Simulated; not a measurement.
# How long does CCSD(T) take for C2H2O2S?

C2H2O2S (SMILES O=COC=S) has 7 atoms, and is taken here as neutral and with spin multiplicity 1. A run at the CCSD(T)/def2-TZVPP level (194 basis functions) needed 72 s, on 2 threads of an Arm Neoverse V2.

Neighbour distances: C–S 1.60 Å, C–O 1.19 to 1.37 Å, C–H 1.09 to 1.10 Å. Single points, computed with an electronic-structure code. Each run used 2 threads of an Arm Neoverse V2.

| Method | Basis | Energy (hartree) | Correlation energy (hartree) | HOMO–LUMO gap (eV) | Dipole (D) | Wall time | Notes |
| --- | --- | --- | --- | --- | --- | --- | --- |
| LDA | def2-TZVPP (194 functions) | −623.00749 | – | 2.28 | – | 1.2 s |  |
| BLYP-D4 | def2-TZVPP (194 functions) | −626.11218 | – | 2.37 | – | 2.2 s |  |
| B97M-V | def2-TZVPP (194 functions) | −625.99257 | – | 2.91 | – | 9.0 s |  |
| r²SCAN-D4 | def2-TZVPP (194 functions) | −625.99699 | – | 2.75 | 1.67 | 4.5 s | also forces |
| CAM-B3LYP-D4 | def2-TZVPP (194 functions) | −626.06424 | – | 7.08 | – | 3.2 s |  |
| HSE06-D4 | def2-TZVPP (194 functions) | −625.73398 | – | 3.80 | – | 2.8 s |  |
| PBE0-D4 | def2-TZVPP (194 functions) | −625.75192 | – | 4.59 | – | 2.8 s |  |
| B2PLYP | def2-TZVPP (194 functions) | −625.85390 | – | – | – | 5.5 s | 9 frozen orbitals |
| MP2 | def2-QZVPP (358 functions) | −625.27078 | −1.01097 | – | – | 16 s | 9 frozen orbitals |
| RPA@PBE | def2-TZVPP (194 functions) | −625.63920 | −1.46697 | – | – | 5.5 s | 9 frozen orbitals |
| CCSD(T) | def2-TZVPP (194 functions) | −625.24229 | −1.00371 | – | – | 72 s | 9 frozen orbitals |

On like hardware and at like settings, B2PLYP/def2-TZVPP took about 4.4 times as long as LDA/def2-TZVPP, RPA@PBE/def2-TZVPP about 4.4 times and CCSD(T)/def2-TZVPP about 57 times. No ratio to LDA/def2-TZVPP is drawn for r²SCAN-D4/def2-TZVPP or MP2/def2-QZVPP, since the runs differ in settings.

The CCSD(T)/def2-TZVPP run was launched with `dft run in.yaml --threads 2 --pin off --events-out ev --progress --plain --max-ram 4352MiB`.

Each time is the wall time of a single run on a host shared with other jobs, which makes it rough. The times of the program are those of a development build of December 2026. Unless noted, its times include a search for a lower state from other starts. Results belong to these settings; their convergence is not shown here.
